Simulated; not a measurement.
# GeSe2: results and run times by method

The system is a crystal of composition GeSe2. A run at the HSE06 level (6 atoms, 6×6×2 k mesh) needed 84 s, on 4 threads of an Arm Neoverse N1.

Cell: 6 atoms, space group P6_3/mmc, edges of 3.651, 3.651 and 11.156 Å, angles of 90°, 90° and 120°, 21.46 Å³ per atom. Single points with forces and stress, computed with an electronic-structure code. Settings: no spin polarisation.

| Method | Basis | k mesh | Gap (eV) | Pressure (GPa) | Largest force (eV/Å) | Wall time | Hardware | Notes |
| --- | --- | --- | --- | --- | --- | --- | --- | --- |
| PBE | PAW, 420 eV | 12×12×2 | none | 2.5 | 0.232 | 9.1 s | 2 threads, AMD EPYC 7R13 (Zen 3) | also bands on a path and fields on a grid |
| r²SCAN | PAW, 500 eV | 6×6×2 | none | 1.0 | 0.018 | 9.0 s | 4 threads, Arm Neoverse N1 | also fields on a grid |
| HSE06 | PAW, 420 eV | 6×6×2 | none | −0.4 | 0.047 | 84 s | 4 threads, Arm Neoverse N1 |  |

No ratio to PBE is drawn for r²SCAN or HSE06, since the runs differ in hardware and settings.

Starting cell: 6 atoms, space group P6_3/mmc, edges of 3.657, 3.657 and 11.013 Å, angles of 90°, 90° and 120°, 21.26 Å³ per atom. Relaxation of cell and atoms, run with an electronic-structure code. Settings: plane waves to 500 eV with PAW; a 12×12×2 k mesh; no spin polarisation. r²SCAN+rVV10 took 78 s on 2 threads of an AMD EPYC 7R13 (Zen 3). Result: relaxed volume 21.46 Å³/atom, no gap.

The HSE06 run was launched with `dft run input.yaml --threads 4 --pin off --max-ram 4608MiB --backend cpu --events-out ev --progress --plain --runs-dir out`.

Times are wall-clock times, each measured once on a host shared with other jobs, which makes it rough. The program was a development build of December 2026, and later builds may differ in speed. Results belong to these settings; their convergence is not shown here.
